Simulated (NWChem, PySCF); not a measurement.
# How long does G₀W₀@B3LYP take for C2H6BFO?

C2H6BFO (SMILES CCOBF) has 11 atoms, and is taken here as neutral and with spin multiplicity 1. A run at the G₀W₀@B3LYP/def2-SVP level (100 basis functions) finished in 18 s in PySCF, on 1 thread of an Arm Neoverse V1.

Neighbour distances include: C–O 1.42 Å, B–F 1.33 Å, B–O 1.34 Å, C–C 1.51 Å. Single points with forces, computed with NWChem 7.3.0. Each run used 1 thread of an Intel Xeon Platinum 8488C (Sapphire Rapids).

| Method | Basis | Energy (hartree) | HOMO–LUMO gap (eV) | Dipole (D) | Notes |
| --- | --- | --- | --- | --- | --- |
| HF | 3-21G (57 functions) | −276.80697 | 17.70 | 3.24 |  |
| B3LYP | 6-31G* (87 functions) | −279.84513 | 9.52 | 2.44 | Cartesian functions |

The geometry is the same as above. Single point, run with PySCF 2.14.0. Settings: def2-SVP (100 functions). G₀W₀@B3LYP took 18 s on 1 thread of an Arm Neoverse V1. Result: HOMO–LUMO gap 14.46 eV.

The GW gap is that between quasiparticle levels.

The G₀W₀@B3LYP/def2-SVP run was launched with `OMP_NUM_THREADS=1 python job.py`.

Each time is the wall time of a single run on a shared host, where other jobs can slow it. The results hold for the settings shown, and need not be converged.
